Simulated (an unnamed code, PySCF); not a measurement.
# CH4AlBrO at 2 levels of theory: results, times and hardware

CH4AlBrO has 8 atoms, and is taken here with a charge of +1 and with spin multiplicity 2. A run at the B97M-V/cc-pVTZ level (193 basis functions) finished in 98 s in the unnamed code, on 4 threads of an Arm Neoverse V2.

Neighbour distances include: Al–Br 2.27 Å, Al–O 1.69 Å, Al–C 1.93 Å, O–H 0.96 Å. Single point, computed with PySCF 2.14.0. Settings: def2-SVP (98 functions); unrestricted; BLYP. Result: energy −2931.60104 hartree.

Another geometry was used too. Neighbour distances: Al–Br 2.83 Å, Al–O 2.11 Å, Al–C 2.41 Å, O–H 1.20 Å. No bond of normal length joins CHAlBrO, H, H and H, which come within 1.36 Å. The geometry need not be a minimum. Single point with forces, computed with the unnamed code. Settings: cc-pVTZ (193 functions); unrestricted. B97M-V took 98 s on 4 threads of an Arm Neoverse V2. Result: energy −2931.41787 hartree.

The B97M-V/cc-pVTZ run was launched with `dft run in.yaml --threads 4 --pin off --events-out ev --progress --plain --max-ram 10444MiB`.

Each time is the wall time of a single run on a shared host, where other jobs can slow it. The unnamed code was a development build of December 2026, and later builds may differ in speed. Unless noted, its times include a search for a lower state from other starts. Results belong to these settings; their convergence is not shown here.
